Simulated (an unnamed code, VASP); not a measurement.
# What r²SCAN cost for LaS2

The system is a crystal of composition LaS2. A relaxation of cell and atoms at the r²SCAN+rVV10 level (6 atoms, 4×4×6 k mesh) took 1.9 min in the unnamed code, on 2 threads of an Arm Neoverse V1.

Starting cell: 6 atoms, space group P4_2/mnm, edges of 6.430, 6.430 and 4.462 Å, angles of 90°, 30.75 Å³ per atom. Relaxation of cell and atoms, run with the unnamed code. Further output: fields on a grid. Settings: plane waves to 500 eV with PAW; a 4×4×6 k mesh; no spin polarisation. r²SCAN+rVV10 took 1.9 min on 2 threads of an Arm Neoverse V1. Result: relaxed volume 31.99 Å³/atom, no gap.

The cell is the same as at the start above. Single point with forces and stress, computed with VASP 6.6.1. Settings: plane waves to 500 eV with PAW (La, S); a 4×4×6 k mesh; no spin polarisation; PBEsol. Result: no gap, pressure −0.1 GPa.

The r²SCAN+rVV10 run was launched with `dft run input.yaml --threads 2 --pin off --max-ram 2211MiB --backend cpu --events-out ev --progress --plain --runs-dir out`.

Each time is the wall time of a single run on a shared host, where other jobs can slow it. The unnamed code was a development build of December 2026, and later builds may differ in speed. The results hold for the settings shown, and need not be converged.
